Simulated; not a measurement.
# Timings for HfSnO4: PBE, HSE06 and more

The system is a crystal of composition HfSnO4. A run at the HSE06 level (12 atoms, 4×4×2 k mesh) took 66 s, on one NVIDIA H100 GPU and 2 threads of an AMD EPYC 7R13 (Zen 3). Every run below took under five minutes.

Cell: 12 atoms, space group P-42_1m, edges of 4.799, 4.799 and 6.437 Å, angles of 90°, 12.35 Å³ per atom. Single points with forces, stress and bands on a path, run with an electronic-structure code. Settings: no spin polarisation. Each one ran with one NVIDIA H100 GPU and 2 threads of an AMD EPYC 7R13 (Zen 3).

| Method | Basis | k mesh | Gap (eV) | Pressure (GPa) | Largest force (eV/Å) | Wall time |
| --- | --- | --- | --- | --- | --- | --- |
| PBE | PAW, 420 eV | 6×6×4 | 2.71 | 6.4 | 0.139 | 9.8 s |
| r²SCAN | PAW, 500 eV | 6×6×4 | 3.35 | 0.0 | 0.002 | 8.2 s |
| HSE06 | PAW, 420 eV | 4×4×2 | 4.42 | −0.5 | 0.101 | 66 s |
| PBE0 | PAW, 420 eV | 4×4×2 | 5.16 | −0.6 | 0.106 | 55 s |

No ratio to PBE is drawn for r²SCAN, HSE06 or PBE0, since the runs differ in settings.

Starting cell: 12 atoms, space group P-42_1m, edges of 4.853, 4.853 and 6.497 Å, angles of 90°, 12.75 Å³ per atom. Relaxations of cell and atoms, run with an electronic-structure code. Settings: a 6×6×4 k mesh; no spin polarisation. Hardware for each run: one NVIDIA H100 GPU and 2 threads of an AMD EPYC 7R13 (Zen 3).

| Method | Basis | Relaxed volume (Å³/atom) | Gap (eV) | Wall time |
| --- | --- | --- | --- | --- |
| PBEsol | PAW, 420 eV | 12.37 | 2.57 | 18 s |
| r²SCAN | PAW, 500 eV | 12.35 | 3.35 | 19 s |

No ratio is drawn from the two times, since the runs differ in settings.

Times are wall-clock times, each measured once on a shared host, where other jobs can slow it. Other jobs may have used the GPU too. The program was a development build of December 2026, and later builds may differ in speed. Gaps are read on the k mesh, which can miss the band edges. Results belong to these settings; their convergence is not shown here.
